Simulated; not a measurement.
# NaGa16O24: results and run times by method

The system is a supercell of composition NaGa16O24 with a charge of +1 per cell. A run at the HSE06 level (41 atoms, 1×1×1 shifted k mesh) finished in 60 s, on 8 threads of an Intel Xeon Platinum 8259CL (Cascade Lake), building on an earlier run.

Cell: 41 atoms, edges of 5.399, 10.798 and 10.798 Å, angles of 55.9°, 9.82 Å³ per atom. Single points with forces, computed with an electronic-structure code. Settings: a 1×1×1 shifted k mesh; no spin polarisation. Each run used 8 threads of an Intel Xeon Platinum 8259CL (Cascade Lake).

| Method | Basis | Gap (eV) | Largest force (eV/Å) | Wall time | Notes |
| --- | --- | --- | --- | --- | --- |
| LDA | PAW (an earlier set), 420 eV | 3.50 | 0.154 | 6.6 s |  |
| PBE | PAW (an earlier set), 550 eV | 3.58 | 0.011 | 6.3 s |  |
| r²SCAN | PAW (an earlier set), 500 eV | 4.22 | 0.116 | 6.8 s |  |
| HSE06 | PAW (an earlier set), 420 eV | 5.37 | 0.133 | 60 s | started from an earlier run; also populations and analysis of states |

No ratio to PBE is drawn for r²SCAN or HSE06, since the runs differ in settings. From LDA to HSE06 the gap goes from 3.50 to 5.37 eV. At one k point in this cell, the results of HSE06 may be off.

The HSE06 run was launched with `dft run input.yaml --threads 8 --pin off --max-ram 18841MiB --backend cpu --events-out ev --progress --plain --runs-dir out`.

Times are wall-clock times, each measured once on a shared host, where other jobs can slow it. The times of the program are those of a development build of December 2026. Gaps lie between the cell's highest filled and lowest empty level on the k mesh. The 1×1×1 mesh is coarse, and a denser one would cost more. The results hold for the settings shown, and need not be converged.
